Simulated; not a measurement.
# The cost of calculations on Ag3F4

Ag3F4 has 7 atoms, and is taken here as neutral and with spin multiplicity 2. A run at the RPA@PBE/def2-TZVP level (244 basis functions) needed 30 s, on 4 threads of an Arm Neoverse V1, building on an earlier run. Every run below took under a minute.

Neighbour distances: Ag–Ag 2.91 to 3.04 Å, Ag–F 2.03 to 2.21 Å. Single points, run with an electronic-structure code. Settings: def2-TZVP (244 functions); unrestricted; no search from other starts; core potential; started from an earlier run. Each one ran with 4 threads of an Arm Neoverse V1.

| Method | Energy (hartree) | Correlation energy (hartree) | Dipole (D) | Wall time | Notes |
| --- | --- | --- | --- | --- | --- |
| LDA | −837.28412 | – | – | 5.5 s |  |
| PBE-D4 | −840.24431 | – | 1.73 | 12 s | also forces |
| r²SCAN-D4 | −840.57292 | – | – | 23 s |  |
| BHLYP-D4 | −840.12080 | – | – | 22 s |  |
| PBE0-D4 | −840.16019 | – | – | 18 s |  |
| r²SCAN0-D4 | −840.37441 | – | – | 27 s |  |
| MP2 | −838.74980 | −2.45906 | – | 21 s | 4 frozen orbitals |
| RPA@PBE | −839.55783 | −3.45722 | – | 30 s | 4 frozen orbitals |

No ratio to PBE-D4 is drawn for the higher levels, since the runs differ in settings.

The RPA@PBE run was launched with `dft run in.yaml --threads 4 --pin off --events-out ev --progress --plain --max-ram 4787MiB`.

Times are wall-clock times, each measured once on a shared host, where other jobs can slow it. The times of the program are those of a development build of December 2026. The results hold for the settings shown, and need not be converged.
